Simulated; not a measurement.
# The cost of calculations on CH5F3GaN

CH5F3GaN (SMILES [NH3+][CH2][Ga-]([F])([F])[F]) has 11 atoms, and is taken here as neutral and with spin multiplicity 1. A run at the CCSD(T)/def2-SVP level (127 basis functions) needed 37 s, on 2 threads of an Arm Neoverse V2.

Neighbour distances include: Ga–F 1.75 to 1.82 Å, Ga–C 2.02 Å, C–N 1.50 Å, N–H 1.02 to 1.04 Å. Single points, run with an electronic-structure code. Hardware for each run: 2 threads of an Arm Neoverse V2.
- MP2 (def2-TZVPP, 273 functions; 14 frozen orbitals): 9.3 s; energy −2318.48864 hartree, correlation energy −1.39124 hartree
- CCSD(T) (def2-SVP, 127 functions; 14 frozen orbitals): 37 s; energy −2317.50544 hartree, correlation energy −1.14541 hartree

No cost ratio is given, since the runs differ in settings.

Another geometry was used too. Neighbour distances include: Ga–F 1.74 to 1.83 Å, Ga–C 2.10 Å, C–N 1.49 Å, N–H 1.02 to 1.03 Å. Single point, run with an electronic-structure code. Settings: def2-SVP (127 functions); no search from other starts. r²SCAN-D4 took 2.4 s on 2 threads of an Arm Neoverse V2. Result: energy −2319.63852 hartree, HOMO–LUMO gap 6.82 eV.

The CCSD(T)/def2-SVP run was launched with `dft run input.yaml --threads 2 --pin off --max-ram 6090MiB --events-out events.jsonl --progress --plain --runs-dir runs`.

Each time is the wall time of a single run on a host shared with other jobs, which makes it rough. The program was a development build of December 2026, and later builds may differ in speed. Unless noted, its times include a search for a lower state from other starts. The results hold for the settings shown, and need not be converged.
